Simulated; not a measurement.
# How long does HSE06 take for Zr2CN?

The system is a crystal of composition Zr2CN. A relaxation of cell and atoms at the HSE06 level (4 atoms, 6×6×6 k mesh) took 2.9 min, on one NVIDIA H100 GPU and 2 threads of an AMD EPYC 7R13 (Zen 3). Every run below took under ten minutes.

Starting cell: 4 atoms, space group R-3m, edges of 5.699 Å, angles of 33.6°, 12.59 Å³ per atom. Relaxations of cell and atoms, computed with an electronic-structure code. Settings: no spin polarisation.
- PBE (plane waves to 420 eV with PAW; 18×18×18 mesh; also fields on a grid): 4.0 min on 1 thread of an AMD EPYC 7R43 (Zen 3); relaxed volume 12.61 Å³/atom, no gap
- r²SCAN (plane waves to 500 eV with PAW; 18×18×18 mesh): 6.1 min on 1 thread of an Arm Neoverse V1; relaxed volume 12.58 Å³/atom, no gap
- HSE06 (plane waves to 420 eV with PAW; 6×6×6 mesh): 2.9 min on one NVIDIA H100 GPU and 2 threads of an AMD EPYC 7R13 (Zen 3); relaxed volume 12.39 Å³/atom, no gap
- PBE0 (plane waves to 420 eV with PAW; 6×6×6 mesh; also fields on a grid): 2.5 min on one NVIDIA H100 GPU and 2 threads of an AMD EPYC 7R13 (Zen 3); relaxed volume 12.40 Å³/atom, no gap

No ratio to PBE is drawn for r²SCAN, HSE06 or PBE0, since the runs differ in hardware and settings.

The r²SCAN run was launched with `dft run input.yaml --threads 1 --pin off --max-ram 2560MiB --backend cpu --events-out ev --progress --plain --runs-dir out`.

Times are wall-clock times, each measured once on a shared host, where other jobs can slow it. Other jobs may have used the GPU too. The program was a development build of December 2026, and later builds may differ in speed. The results hold for the settings shown, and need not be converged.
